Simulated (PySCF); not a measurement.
# YbH2S2: results and run times by method

YbH2S2 has 5 atoms, and is taken here with a charge of +1 and with spin multiplicity 1. A run at the TPSSh level (79 basis functions) finished in 4.0 s in PySCF, on 2 threads of an Arm Neoverse V1, building on an earlier run.

Neighbour distances: Yb–S 2.44 Å, S–H 1.36 Å. Single points with forces, computed with PySCF 2.14.0. Settings: Yb lcecp-1-SVP with ECP59, S def2-SVP, H def2-SVP (79 functions); density fitting; 13 f electrons in the core, outside the multiplicity; started from an earlier run. Hardware for each run: 2 threads of an Arm Neoverse V1.

| Method | Energy (hartree) | HOMO–LUMO gap (eV) | Wall time |
| --- | --- | --- | --- |
| BP86 | −836.71071 | 2.85 | 3.3 s |
| TPSSh | −836.60357 | 3.66 | 4.0 s |

No ratio is drawn from the two times, because of a start from an earlier run.

The TPSSh run was launched with `OMP_NUM_THREADS=2 python run.py`.

Times are wall-clock times, each measured once on a host shared with other jobs, which makes it rough. Results belong to these settings; their convergence is not shown here.
